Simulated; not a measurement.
# How long does PBE0 take for Si2NH5F2?

Si2NH5F2 (SMILES F[SiH](F)N[SiH3]) has 10 atoms, and is taken here as neutral and with spin multiplicity 3, which need not be its ground state. A run at the PBE0/def2-TZVPD level (248 basis functions) needed 9.3 s, on 2 threads of an Intel Xeon 6975P-C (Granite Rapids). Every run below took under ten seconds.

Neighbour distances: Si–F 1.62 Å, Si–N 1.71 to 1.76 Å, Si–H 1.47 to 1.49 Å, N–H 1.02 Å. Single point, computed with an electronic-structure code. Settings: def2-TZVPD (248 functions); unrestricted. PBE0 took 9.3 s on 2 threads of an Intel Xeon 6975P-C (Granite Rapids). Result: energy −836.02504 hartree.

Another geometry was used too. Neighbour distances: Si–F 1.59 to 1.60 Å, Si–N 1.71 to 1.75 Å, Si–H 1.44 to 1.47 Å, N–H 1.01 Å. Single point, computed with an electronic-structure code. Settings: def2-SVP (103 functions); unrestricted; no search from other starts. r²SCAN-D4 took 1.8 s on 2 threads of an Intel Xeon 6975P-C (Granite Rapids). Result: energy −835.81127 hartree.

The PBE0/def2-TZVPD run was launched with `dft run input.yaml --threads 2 --pin off --max-ram 4350MiB --events-out events.jsonl --progress --plain --runs-dir runs`.

Each time is the wall time of a single run on a host shared with other jobs, which makes it rough. The program was a development build of December 2026, and later builds may differ in speed. Unless noted, its times include a search for a lower state from other starts. The results hold for the settings shown, and need not be converged.
